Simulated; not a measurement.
# What r²SCAN and CCSD(T) cost for B4N4H8

B4N4H8 (SMILES BB1NBNB(N)N1) has 16 atoms, and is taken here as neutral and with spin multiplicity 1. A run at the CCSD(T)/def2-SVP level (152 basis functions) finished in 3.0 min, on 2 threads of an AMD EPYC (Zen 3). Every run below took under five minutes.

Neighbour distances: B–N 1.42 to 1.45 Å, B–B 1.71 Å, N–H 1.01 Å, B–H 1.21 Å. Single points, run with an electronic-structure code. Each run used 2 threads of an AMD EPYC (Zen 3).
- MP2 (def2-TZVPP, 360 functions; 8 frozen orbitals): 57 s; energy −322.79931 hartree, correlation energy −1.20587 hartree
- CCSD(T) (def2-SVP, 152 functions; 8 frozen orbitals): 3.0 min; energy −322.31047 hartree, correlation energy −1.07781 hartree

No cost ratio is given, since the runs differ in settings.

Another geometry was used too. Neighbour distances: B–N 1.41 to 1.43 Å, B–B 1.66 Å, N–H 1.00 to 1.01 Å, B–H 1.18 Å. Single point, computed with an electronic-structure code. Settings: def2-SVP (152 functions); no search from other starts. r²SCAN-D4 took 8.4 s on 2 threads of an AMD EPYC (Zen 3). Result: energy −323.04770 hartree, HOMO–LUMO gap 3.47 eV.

The CCSD(T)/def2-SVP run was launched with `dft run input.yaml --threads 2 --pin off --max-ram 5220MiB --events-out events.jsonl --progress --plain --runs-dir runs`.

Each time is the wall time of a single run on a shared host, where other jobs can slow it. The times of the program are those of a development build of December 2026. Unless noted, its times include a search for a lower state from other starts. The results hold for the settings shown, and need not be converged.
